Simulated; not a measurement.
The cost of calculations on Si2H3F3

Si2H3F3 has 8 atoms, and is taken here with a charge of −1 and with spin multiplicity 2. A run at the MP2/def2-SVP level (93 basis functions) finished in 1.6 s, on 1 thread of an Arm Neoverse V2. Every run below took under a minute.

Neighbour distances: Si–Si 2.46 Å, Si–F 1.66 to 1.68 Å, Si–H 1.52 to 1.57 Å. Single points, computed with an electronic-structure code. Settings: def2-SVP (93 functions); unrestricted. Each one ran with 1 thread of an Arm Neoverse V2.

Method   Energy (hartree)  Correlation energy (hartree)  Wall time  Notes
PBE      −879.48061        –                             3.3 s
r²SCAN   −879.89476        –                             7.8 s
HF       −877.65369        –                             1.3 s
B3LYP    −880.10696        –                             4.5 s
ωB97M-V  −879.94204        –                             19 s
MP2      −878.40550        −0.75181                      1.6 s      13 frozen orbitals

No ratio to PBE is drawn for the higher levels, because of searches for a lower state.

The MP2 run was launched with:
    dft run in.yaml --threads 1 --pin off --max-ram 3480MiB --events-out events.jsonl --progress --plain --runs-dir runs

Times are wall-clock times, each measured once on a host shared with other jobs, which makes it rough. The times of the program are those of a development build of December 2026. Unless noted, its times include a search for a lower state from other starts. The results hold for the settings shown, and need not be converged.
